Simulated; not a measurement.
Si3H6O2ClF: results and run times by method

Si3H6O2ClF has 13 atoms, and is taken here as neutral and with spin multiplicity 1. A run at the CCSD(T)/def2-TZVPP level (345 basis functions) needed 4.5 s, on one NVIDIA H100 GPU and 11 threads of an AMD EPYC 7R13 (Zen 3). Every run below took under ten seconds.

Neighbour distances: Si–Cl 2.03 Å, Si–F 1.58 Å, Si–O 1.60 to 1.64 Å, Si–H 1.48 Å. Single points, run with an electronic-structure code. Hardware for each run: one NVIDIA H100 GPU and 11 threads of an AMD EPYC 7R13 (Zen 3).

Method     Basis                       Energy (hartree)  Correlation energy (hartree)  HOMO–LUMO gap (eV)  Wall time  Notes
BLYP-D4    def2-TZVPP (345 functions)  −1583.02301       –                             –                   1.6 s
PBE-D4     def2-TZVPP (345 functions)  −1582.14725       –                             –                   1.6 s
B97M-V     def2-TZVPP (345 functions)  −1582.63005       –                             –                   2.7 s
r²SCAN-D4  def2-TZVPP (345 functions)  −1582.83259       –                             –                   2.1 s
B3LYP-D4   def2-TZVPP (345 functions)  −1583.15278       –                             –                   1.5 s
PBE0-D4    def2-TZVPP (345 functions)  −1582.27899       –                             8.96                1.6 s
ωB97M-V    def2-TZVPP (345 functions)  −1582.89858       –                             –                   2.3 s
PBE-QIDH   def2-TZVPP (345 functions)  −1581.91291       –                             –                   2.0 s      23 frozen orbitals
MP2        def2-QZVPP (631 functions)  −1580.88724       −1.36713                      –                   2.7 s      23 frozen orbitals
RPA@PBE    def2-TZVPP (345 functions)  −1581.41637       −2.05073                      –                   2.4 s      23 frozen orbitals
CCSD(T)    def2-TZVPP (345 functions)  −1580.82587       −1.36030                      –                   4.5 s      23 frozen orbitals

No ratio to PBE-D4/def2-TZVPP is drawn for the higher levels, because of different settings or a GPU on a shared host.

The CCSD(T)/def2-TZVPP run was launched with:
    dft run in.yaml --threads 11 --pin off --events-out ev --progress --plain --max-ram 166912MiB --backend cuda --devices 0, --max-vram 75GiB

Each time is the wall time of a single run on a host shared with other jobs, which makes it rough. The program was a development build of December 2026, and later builds may differ in speed. Unless noted, its times include a search for a lower state from other starts. The results hold for the settings shown, and need not be converged.
